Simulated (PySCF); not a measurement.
What B97-D and CAM-B3LYP cost for C6H14GeO

C6H14GeO (SMILES C[CH]([GeH3])CC(C)C=O) has 22 atoms, and is taken here as neutral and with spin multiplicity 1. An NMR calculation at the CAM-B3LYP/6-31G* level (158 basis functions) needed 39 s in PySCF, on 1 thread of an Arm Neoverse V1.

Neighbour distances include: Ge–C 1.99 Å, C–O 1.20 Å, C–C 1.50 to 1.54 Å, Ge–H 1.49 to 1.50 Å. NMR calculation, run with PySCF 2.14.0 (with in-house routines). Settings: 6-31G* (158 functions); density fitting. CAM-B3LYP took 39 s on 1 thread of an Arm Neoverse V1. Result: mean C shielding 138.4 ppm, mean H shielding 29.97 ppm, HOMO–LUMO gap 9.33 eV.

Neighbour distances include: Ge–C 1.99 Å, C–O 1.20 Å, C–C 1.50 to 1.54 Å, Ge–H 1.49 to 1.50 Å. Single point, run with PySCF 2.14.0 (with in-house routines). Settings: def2-SVP (200 functions); density fitting. B97-D took 37 s on 1 thread of an Arm Neoverse V1. Result: energy −2389.57726 hartree, HOMO–LUMO gap 3.99 eV, dipole 3.47 D.

Each time is the wall time of a single run on a shared host, where other jobs can slow it. The results hold for the settings shown, and need not be converged.
